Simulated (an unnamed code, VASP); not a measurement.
# Li32F31 at 2 levels of theory: results, times and hardware

The system is a supercell of composition Li32F31 with a charge of +1 per cell. A run at the HSE06 level (63 atoms, 1×1×1 shifted k mesh) took 13 min in VASP, with 1 MPI rank on an Intel Xeon 6975P-C (Granite Rapids).

Cell: 63 atoms, edges of 8.015 Å, angles of 90°, 8.17 Å³ per atom. Single points with forces and stress, computed with VASP 6.6.1. Settings: plane waves to 650 eV with PAW (F, Li_sv); a 1×1×1 shifted k mesh; no spin polarisation; symmetry off. Each run used 1 MPI rank on an Intel Xeon 6975P-C (Granite Rapids).
- PBEsol (also fields on a grid): 3.3 min; largest force 0.030 eV/Å
- HSE06 (PRECFOCK = Fast): 13 min; largest force 0.033 eV/Å

No ratio is drawn from the two times, since the runs differ in settings. The time of HSE06 includes a first step with PBE, which took 2.7 min.

Cell: 63 atoms, edges of 8.015 Å, angles of 90°, 8.17 Å³ per atom. Its atoms' positions may differ from those above. Single point with forces, populations and analysis of states, run with the unnamed code. Settings: plane waves to 420 eV with PAW; a 1×1×1 shifted k mesh; no spin polarisation; symmetry off. HSE06 result: gap 9.84 eV, largest force 0.044 eV/Å.

Each step of the HSE06 (VASP) run was launched with `mpirun -np 1 vasp_std > vasp.out`.

Each time is the wall time of a single run on a host shared with other jobs, which makes it rough. The unnamed code was a development build of December 2026. Gaps lie between the cell's highest filled and lowest empty level on the k mesh. The 1×1×1 mesh is coarse, and a denser one would cost more. The results hold for the settings shown, and need not be converged.
